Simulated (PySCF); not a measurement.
# Timings for C3H8O2Si: PBE, B3LYP and more

C3H8O2Si (SMILES O[SiH2]OC1CC1) has 14 atoms, and is taken here as neutral and with spin multiplicity 1. An NMR calculation at the B3LYP/pcSseg-1 level (149 basis functions) finished in 23 s in PySCF, on 1 thread of an Arm Neoverse N1. Every run below took under a minute.

Neighbour distances include: Si–O 1.65 to 1.67 Å, C–O 1.39 Å, C–C 1.49 to 1.51 Å, Si–H 1.49 to 1.50 Å. NMR calculations, run with PySCF 2.14.0 (with in-house routines). Settings: pcSseg-1 (149 functions); density fitting. Each one ran with 1 thread of an Arm Neoverse N1.

| Method | Mean C shielding (ppm) | Mean H shielding (ppm) | HOMO–LUMO gap (eV) | Wall time |
| --- | --- | --- | --- | --- |
| KT2 | 162.1 | 29.09 | 6.11 | 34 s |
| PBE | 158.0 | 29.08 | 6.18 | 32 s |
| B3LYP | 158.3 | 29.36 | 8.01 | 23 s |

On like hardware and at like settings, B3LYP took about 0.70 times as long as PBE. A ratio under one can come from fewer iterations or a quieter host.

Times are wall-clock times, each measured once on a shared host, where other jobs can slow it. The results hold for the settings shown, and need not be converged.
